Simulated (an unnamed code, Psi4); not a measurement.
# How long does CCSD(T) take for Be2H2Cl2?

Be2H2Cl2 has 6 atoms, and is taken here as neutral and with spin multiplicity 1. A run at the CCSD(T)/def2-TZVPP level (150 basis functions) finished in 12 s in the unnamed code, on 4 threads of an Arm Neoverse V1, building on an earlier run.

Neighbour distances: Be–Cl 1.82 Å, Be–Be 1.98 Å, Be–H 1.48 Å. Single points, computed with the unnamed code. Settings: no search from other starts. Hardware for each run: 4 threads of an Arm Neoverse V1.

| Method | Basis | Energy (hartree) | Correlation energy (hartree) | HOMO–LUMO gap (eV) | Wall time | Notes |
| --- | --- | --- | --- | --- | --- | --- |
| PBE-D4 | def2-TZVP (124 functions) | −950.82652 | – | 4.21 | 0.90 s | started from an earlier run; also forces |
| B97M-V | def2-TZVP (124 functions) | −951.08621 | – | 4.81 | 2.7 s | started from an earlier run |
| r²SCAN-D4 | def2-TZVP (124 functions) | −951.19328 | – | 4.87 | 1.7 s | started from an earlier run |
| HF | STO-3G (30 functions) | −939.35607 | – | 13.00 | 0.15 s |  |
| B3LYP-D4 | def2-TZVP (124 functions) | −951.33037 | – | 5.91 | 0.90 s | started from an earlier run |
| HSE06-D4 | def2-TZVP (124 functions) | −950.89864 | – | 5.56 | 0.95 s | started from an earlier run |
| ωB97X-V | def2-TZVP (124 functions) | −951.13046 | – | 10.72 | 2.5 s | started from an earlier run |
| PBE-QIDH | def2-TZVP (124 functions) | −950.75250 | – | – | 1.5 s | 10 frozen orbitals; started from an earlier run |
| MP2 | def2-TZVP (124 functions) | −950.14540 | −0.52331 | – | 0.50 s | 10 frozen orbitals; started from an earlier run |
| RPA@PBE | def2-TZVP (124 functions) | −950.50839 | −0.92059 | – | 1.4 s | 10 frozen orbitals; started from an earlier run |
| CCSD(T) | def2-TZVPP (150 functions) | −950.23509 | −0.61165 | – | 12 s | 10 frozen orbitals; started from an earlier run |

No ratio to PBE-D4/def2-TZVP is drawn for the higher levels, since the runs differ in settings.

Another geometry was used too. Neighbour distances: Be–Cl 1.79 Å, Be–Be 2.02 Å, Be–H 1.47 to 1.49 Å. Single points, run with Psi4 1.11.

| Method | Basis | Energy (hartree) | Correlation energy (hartree) | HOMO–LUMO gap (eV) | Notes |
| --- | --- | --- | --- | --- | --- |
| SVWN5 | def2-SVP (64 functions) | −947.51094 | – | 4.13 |  |
| HF | def2-SVP (64 functions) | −949.26783 | – | 12.44 | also forces |
| ωB97X-D3(BJ) | def2-TZVPPD (180 functions) | −951.33042 | – | 10.80 | density fitting |
| MP2 | 6-311G** (100 functions) | −954.32280 | −0.37838 | – | 12 frozen orbitals; ZORA; density fitting; density fitting for correlation |

No ratio to SVWN5/def2-SVP is drawn for ωB97X-D3(BJ)/def2-TZVPPD or MP2/6-311G**, since the runs differ in hardware and settings.

The CCSD(T)/def2-TZVPP run was launched with `dft run in.yaml --threads 4 --pin off --events-out ev --progress --plain --max-ram 3916MiB`.

Times are wall-clock times, each measured once on a shared host, where other jobs can slow it. The times of the unnamed code are those of a development build of December 2026. The results hold for the settings shown, and need not be converged.
